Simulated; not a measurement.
# How long does r²SCAN take for Li2FeS2?

The system is a crystal of composition Li2FeS2. A run at the r²SCAN level (5 atoms, 12×12×6 k mesh) took 26 s, on 1 thread of an Arm Neoverse V1.

Cell: 5 atoms, space group P-3m1, edges of 3.806, 3.806 and 6.085 Å, angles of 90°, 90° and 120°, 15.26 Å³ per atom. Single points with forces and stress, computed with an electronic-structure code. Settings: a 12×12×6 k mesh.

| Method | Basis | Gap (eV) | Pressure (GPa) | Largest force (eV/Å) | Net moment (μB) | Wall time | Hardware | Notes |
| --- | --- | --- | --- | --- | --- | --- | --- | --- |
| PBE | PAW, 420 eV | none | −0.1 | 0.030 | 4.00 | 38 s | 1 thread, Arm Neoverse V1 | spin-polarised; also populations |
| PBEsol | PAW, 420 eV | none | −3.0 | 0.186 | 4.00 | 8.8 s | 2 threads, Intel Xeon 6975P-C (Granite Rapids) | spin-polarised; also populations |
| r²SCAN | PAW, 500 eV | 1.26 | −7.7 | 1.174 | – | 26 s | 1 thread, Arm Neoverse V1 | no spin polarisation |

No ratio to PBE is drawn for r²SCAN, since the runs differ in settings.

The r²SCAN run was launched with `dft run input.yaml --threads 1 --pin off --max-ram 2560MiB --backend cpu --events-out ev --progress --plain --runs-dir out`.

Each time is the wall time of a single run on a host shared with other jobs, which makes it rough. The times of the program are those of a development build of December 2026. With spin, its times can include a search for a lower state. Gaps are read on the k mesh, which can miss the band edges. The results hold for the settings shown, and need not be converged.
